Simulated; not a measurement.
# The cost of calculations on CH7AlBNSi

CH7AlBNSi has 12 atoms, and is taken here as neutral and with spin multiplicity 1. A run at the CCSD(T)/def2-TZVPP level (275 basis functions) took 2.6 min, on 4 threads of an Arm Neoverse V1.

Neighbour distances include: Al–Si 2.44 Å, Al–N 1.83 Å, Al–B 2.42 Å, C–N 1.25 Å. Single points, computed with an electronic-structure code. Each run used 4 threads of an Arm Neoverse V1.

| Method | Basis | Energy (hartree) | Correlation energy (hartree) | HOMO–LUMO gap (eV) | Dipole (D) | Wall time | Notes |
| --- | --- | --- | --- | --- | --- | --- | --- |
| PBE-D4 | def2-TZVPP (275 functions) | −653.42401 | – | 3.99 | 1.55 | 3.0 s | also forces |
| r²SCAN-D4 | def2-TZVPP (275 functions) | −653.74481 | – | 4.41 | 1.60 | 6.0 s | also forces |
| PBE0-D4 | def2-TZVPP (275 functions) | −653.48782 | – | 6.17 | – | 3.5 s |  |
| ωB97M-V | def2-TZVPP (275 functions) | −653.76738 | – | 10.11 | 1.58 | 14 s | also forces |
| ωB97X-V | def2-TZVPP (275 functions) | −653.74871 | – | 10.59 | – | 9.5 s |  |
| B2PLYP | def2-TZVPP (275 functions) | −653.52100 | – | – | – | 7.5 s | 13 frozen orbitals |
| MP2 | def2-QZVPP (521 functions) | −652.69922 | −0.72574 | – | – | 28 s | 13 frozen orbitals |
| CCSD(T) | def2-TZVPP (275 functions) | −652.71899 | −0.76714 | – | – | 2.6 min | 13 frozen orbitals |

On like hardware and at like settings, r²SCAN-D4/def2-TZVPP took about 2.0 times as long as PBE-D4/def2-TZVPP, and ωB97M-V/def2-TZVPP about 4.7 times. No ratio to PBE-D4/def2-TZVPP is drawn for the other higher levels, since the runs differ in settings.

The CCSD(T)/def2-TZVPP run was launched with `dft run in.yaml --threads 4 --pin off --events-out ev --progress --plain --max-ram 10444MiB`.

Times are wall-clock times, each measured once on a shared host, where other jobs can slow it. The times of the program are those of a development build of December 2026. Unless noted, its times include a search for a lower state from other starts. The results hold for the settings shown, and need not be converged.
